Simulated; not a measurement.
# How long does CCSD(T) take for LiZnSiO?

LiZnSiO has 4 atoms, and is taken here with a charge of −1 and with spin multiplicity 3, which need not be its ground state. A run at the CCSD(T)/def2-SVPD level (93 basis functions) needed 91 s, on 1 thread of an Arm Neoverse V1.

Neighbour distances include: Zn–Si 2.72 Å, Li–Zn 2.76 Å, Si–O 1.63 Å, Li–Si 2.67 Å. Single points, run with an electronic-structure code. Settings: unrestricted. Hardware for each run: 1 thread of an Arm Neoverse V1.

| Method | Basis | Energy (hartree) | Correlation energy (hartree) | Wall time | Notes |
| --- | --- | --- | --- | --- | --- |
| MP2 | def2-TZVPPD (177 functions) | −2150.33748 | −1.21294 | 67 s | 11 frozen orbitals |
| CCSD(T) | def2-SVPD (93 functions) | −2149.36777 | −0.68311 | 91 s | 11 frozen orbitals |

No ratio is drawn from the two times, since the runs differ in settings.

The CCSD(T)/def2-SVPD run was launched with `dft run input.yaml --threads 1 --pin off --max-ram 2610MiB --events-out events.jsonl --progress --plain --runs-dir runs`.

Each time is the wall time of a single run on a shared host, where other jobs can slow it. The program was a development build of December 2026, and later builds may differ in speed. Unless noted, its times include a search for a lower state from other starts. The results hold for the settings shown, and need not be converged.
